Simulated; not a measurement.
# Timings for C11H14Hf: PBE, PBE0 and more

C11H14Hf has 26 atoms, and is taken here as neutral and with spin multiplicity 3, which need not be its ground state. A run at the PBE0-D4/def2-TZVP level (465 basis functions) took 5.5 s, on one NVIDIA H100 GPU and 2 threads of an AMD EPYC 7R13 (Zen 3).

Neighbour distances: Hf–C 2.26 to 2.56 Å, C–C 1.42 to 1.43 Å, Hf–H 1.86 Å, C–H 1.10 to 1.11 Å. Single points, computed with an electronic-structure code. Settings: def2-TZVP (465 functions); unrestricted; no search from other starts; density fitting; core potential. Hardware for each run: one NVIDIA H100 GPU and 2 threads of an AMD EPYC 7R13 (Zen 3).
- PBE-D4 (started from an earlier run): 4.8 s; energy −475.15263 hartree
- r²SCAN-D4 (started from an earlier run): 8.5 s; energy −475.45457 hartree
- PBE0-D4: 5.5 s; energy −475.16345 hartree

No ratio to PBE-D4 is drawn for r²SCAN-D4 or PBE0-D4, because of different settings or a start from an earlier run.

The PBE0-D4 run was launched with `dft run in.yaml --threads 2 --pin off --events-out ev --progress --plain --max-ram 22528MiB --backend cuda --devices 0, --max-vram 18GiB`.

Each time is the wall time of a single run on a shared host, where other jobs can slow it. Other jobs may have used the GPU too. The times of the program are those of a development build of December 2026. The results hold for the settings shown, and need not be converged.
